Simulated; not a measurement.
# The cost of calculations on BSiHCl2F2

BSiHCl2F2 (SMILES FB(Cl)[SiH](F)Cl) has 7 atoms, and is taken here as neutral and with spin multiplicity 1. A run at the CCSD(T)/def2-SVP level (101 basis functions) took 8.1 s, on 1 thread of an Intel Xeon 6975P-C (Granite Rapids). Every run below took under ten seconds.

Neighbour distances include: Si–Cl 2.07 Å, Si–F 1.62 Å, B–Cl 1.75 Å, B–Si 2.02 Å. Single points, computed with an electronic-structure code. Each run used 1 thread of an Intel Xeon 6975P-C (Granite Rapids).
- PBE0 (def2-SVPD, 152 functions; also forces): 5.4 s; energy −1434.05954 hartree, HOMO–LUMO gap 6.50 eV, dipole 1.22 D
- MP2 (def2-TZVPP, 233 functions; 18 frozen orbitals): 6.3 s; energy −1433.50636 hartree, correlation energy −1.07714 hartree
- CCSD(T) (def2-SVP, 101 functions; 18 frozen orbitals): 8.1 s; energy −1432.58146 hartree, correlation energy −0.85981 hartree

No ratio to PBE0/def2-SVPD is drawn for MP2/def2-TZVPP or CCSD(T)/def2-SVP, since the runs differ in settings.

Another geometry was used too. Neighbour distances include: Si–Cl 2.01 Å, Si–F 1.62 Å, B–Cl 1.71 Å, B–Si 1.99 Å. Single point, run with an electronic-structure code. Settings: def2-SVP (101 functions); no search from other starts. r²SCAN-D4 took 1.7 s on 1 thread of an Intel Xeon 6975P-C (Granite Rapids). Result: energy −1434.49127 hartree, HOMO–LUMO gap 4.97 eV.

The CCSD(T)/def2-SVP run was launched with `dft run input.yaml --threads 1 --pin off --max-ram 2610MiB --events-out events.jsonl --progress --plain --runs-dir runs`.

Each time is the wall time of a single run on a host shared with other jobs, which makes it rough. The program was a development build of December 2026, and later builds may differ in speed. Unless noted, its times include a search for a lower state from other starts. The results hold for the settings shown, and need not be converged.
